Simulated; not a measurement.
# C2H8BrNOSi at 8 levels of theory: results, times and hardware

C2H8BrNOSi (SMILES CO[Si](C)(N)Br) has 14 atoms, and is taken here as neutral and with spin multiplicity 1. A run at the CCSD(T)/def2-TZVPP level (326 basis functions) finished in 6.0 s, on one NVIDIA H100 GPU and 2 threads of an AMD EPYC 7R13 (Zen 3). Every run below took under ten seconds.

Neighbour distances include: Si–Br 2.23 Å, Si–O 1.63 Å, Si–N 1.71 Å, Si–C 1.85 Å. Single points, computed with an electronic-structure code. Hardware for each run: one NVIDIA H100 GPU and 2 threads of an AMD EPYC 7R13 (Zen 3).

| Method | Basis | Energy (hartree) | Correlation energy (hartree) | HOMO–LUMO gap (eV) | Dipole (D) | Wall time | Notes |
| --- | --- | --- | --- | --- | --- | --- | --- |
| PBE-D4 | def2-TZVPP (326 functions) | −3074.10438 | – | 6.10 | 2.97 | 2.5 s | also forces |
| r²SCAN-D4 | def2-TZVPP (326 functions) | −3074.74158 | – | 7.11 | 3.07 | 2.6 s | also forces |
| B3LYP-D4 | def2-TZVPP (326 functions) | −3074.96881 | – | 7.70 | 3.06 | 2.5 s | also forces |
| PBE0-D4 | def2-TZVPP (326 functions) | −3074.24232 | – | 8.30 | – | 2.0 s |  |
| ωB97X-V | def2-TZVPP (326 functions) | −3074.54991 | – | 12.54 | – | 3.0 s |  |
| B2PLYP | def2-TZVPP (326 functions) | −3074.22355 | – | – | – | 2.7 s | 18 frozen orbitals |
| MP2 | def2-QZVPP (627 functions) | −3072.95490 | −1.58113 | – | – | 6.5 s | 18 frozen orbitals |
| CCSD(T) | def2-TZVPP (326 functions) | −3072.59084 | −1.28606 | – | – | 6.0 s | 18 frozen orbitals |

No ratio to PBE-D4/def2-TZVPP is drawn for the higher levels, because of different settings or a GPU on a shared host.

The CCSD(T)/def2-TZVPP run was launched with `dft run in.yaml --threads 2 --pin off --events-out ev --progress --plain --max-ram 20480MiB --backend cuda --devices 0, --max-vram 18GiB`.

Each time is the wall time of a single run on a shared host, where other jobs can slow it. Other jobs may have used the GPU too. The program was a development build of December 2026, and later builds may differ in speed. Unless noted, its times include a search for a lower state from other starts. Results belong to these settings; their convergence is not shown here.
